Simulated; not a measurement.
# C2H7AlB: results and run times by method

C2H7AlB has 11 atoms, and is taken here as neutral and with spin multiplicity 2. A run at the r²SCAN-D4/def2-SVP level (95 basis functions) needed 2.8 s, on 2 threads of an Intel Xeon Platinum 8488C (Sapphire Rapids). Every run below took under ten seconds.

Neighbour distances include: Al–C 2.23 Å, Al–B 2.15 Å, C–C 1.37 Å, B–C 1.58 Å. Single points, run with an electronic-structure code. Settings: unrestricted. Hardware for each run: 2 threads of an Intel Xeon Platinum 8488C (Sapphire Rapids).

| Method | Basis | Energy (hartree) | Wall time | Notes |
| --- | --- | --- | --- | --- |
| r²SCAN-D4 | def2-SVP (95 functions) | −347.37057 | 2.8 s | no search from other starts |
| HF | STO-3G (31 functions) | −342.18728 | 0.18 s |  |

No cost ratio is given, since the runs differ in settings. ⟨S²⟩ of the unrestricted determinant reaches 0.98, against 0.75 for a pure spin state.

The r²SCAN-D4/def2-SVP run was launched with `dft run input.yaml --threads 2 --pin off --max-ram 4350MiB --events-out events.jsonl --progress --plain --runs-dir runs`.

Each time is the wall time of a single run on a host shared with other jobs, which makes it rough. The times of the program are those of a development build of December 2026. Unless noted, its times include a search for a lower state from other starts. The results hold for the settings shown, and need not be converged.
